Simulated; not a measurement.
# How long does CCSD(T) take for B2F?

B2F has 3 atoms, and is taken here with a charge of +1 and with spin multiplicity 3, which need not be its ground state. A run at the CCSD(T)/def2-QZVPP level (171 basis functions) finished in 56 s, on 4 threads of an Intel Xeon Platinum 8581C (Emerald Rapids).

Neighbour distances: B–F 1.28 Å, B–B 1.56 Å. Single points, run with an electronic-structure code. Settings: unrestricted.

| Method | Basis | Energy (hartree) | Correlation energy (hartree) | Wall time | Hardware | Notes |
| --- | --- | --- | --- | --- | --- | --- |
| PBE | cc-pVDZ (42 functions) | −148.88949 | – | 4.9 s | 1 thread, Arm Neoverse N1 |  |
| revPBE | cc-pVDZ (42 functions) | −149.02489 | – | 6.0 s | 1 thread, Arm Neoverse N1 |  |
| B97M-V | cc-pVDZ (42 functions) | −149.05371 | – | 25 s | 1 thread, Arm Neoverse N1 |  |
| r²SCAN | cc-pVDZ (42 functions) | −148.99559 | – | 15 s | 1 thread, Arm Neoverse N1 | also forces |
| HF | cc-pVDZ (42 functions) | −148.40265 | – | 1.3 s | 1 thread, Arm Neoverse N1 |  |
| B3LYP | cc-pVDZ (42 functions) | −149.06910 | – | 3.6 s | 1 thread, Arm Neoverse N1 |  |
| PBE0 | cc-pVDZ (42 functions) | −148.89838 | – | 3.3 s | 1 thread, Arm Neoverse N1 | also forces |
| ωB97M-V | cc-pVDZ (42 functions) | −149.02169 | – | 17 s | 1 thread, Arm Neoverse N1 | also forces |
| B2PLYP | cc-pVDZ (42 functions) | −148.94104 | – | 12 s | 1 thread, Arm Neoverse N1 | 3 frozen orbitals |
| RPA@PBE | cc-pVDZ (42 functions) | −148.83173 | −0.45590 | 7.0 s | 1 thread, Arm Neoverse N1 | 3 frozen orbitals |
| CCSD(T) | cc-pVDZ (42 functions) | −148.69721 | −0.29456 | 16 s | 1 thread, Arm Neoverse N1 | 3 frozen orbitals; also forces |
| CCSD(T) | def2-TZVPP (93 functions) | −148.83204 | −0.37205 | 3.9 s | 1 × NVIDIA H100 + 2 threads, AMD EPYC 7R13 (Zen 3) | 3 frozen orbitals |
| CCSD(T) | def2-QZVPP (171 functions) | −148.86813 | −0.40153 | 56 s | 4 threads, Intel Xeon Platinum 8581C (Emerald Rapids) | 3 frozen orbitals |
| CCSDT(Q) | cc-pVDZ (42 functions) | −148.69875 | −0.29609 | 56 s | 1 thread, Arm Neoverse N1 | 3 frozen orbitals |

No ratio to PBE/cc-pVDZ is drawn for the higher levels, because of different hardware or settings or searches for a lower state. CCSDT(Q)/cc-pVDZ lies 1.54 millihartree below CCSD(T)/cc-pVDZ.

The CCSD(T)/def2-QZVPP run was launched with `dft run in.yaml --threads 4 --pin off --events-out ev --progress --plain --max-ram 9574MiB`.

Times are wall-clock times, each measured once on a shared host, where other jobs can slow it. Other jobs may have used the GPU too. The times of the program are those of a development build of December 2026. Unless noted, its times include a search for a lower state from other starts. The results hold for the settings shown, and need not be converged.
